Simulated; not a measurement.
# Timings for C30H34S4Si2: PBE and PBE0

C30H34S4Si2 has 70 atoms, and is taken here with a charge of −1 and with spin multiplicity 2. A run at the PBE0-D4/def2-SVP level (698 basis functions) needed 13 s, on one NVIDIA H100 GPU and 2 threads of an AMD EPYC 7R13 (Zen 3). Every run below took under a minute.

Neighbour distances: C–S 1.74 to 1.75 Å, Si–C 1.84 to 1.88 Å, C–C 1.23 to 1.50 Å, C–H 1.09 to 1.10 Å. Single points, run with an electronic-structure code. Settings: def2-SVP (698 functions); unrestricted; no search from other starts; density fitting. Hardware for each run: one NVIDIA H100 GPU and 2 threads of an AMD EPYC 7R13 (Zen 3).
- PBE-D4 (started from an earlier run): 8.5 s; energy −3331.55292 hartree
- PBE0-D4: 13 s; energy −3331.86148 hartree

No cost ratio is given, since the runs differ in settings. The highest filled level lies above zero in at least one run, where the extra charge is then held only by the finite basis.

The PBE0-D4 run was launched with `dft run in.yaml --threads 2 --pin off --events-out ev --progress --plain --max-ram 32768MiB --backend cuda --devices 0, --max-vram 18GiB`.

Each time is the wall time of a single run on a shared host, where other jobs can slow it. Other jobs may have used the GPU too. The times of the program are those of a development build of December 2026. The results hold for the settings shown, and need not be converged.
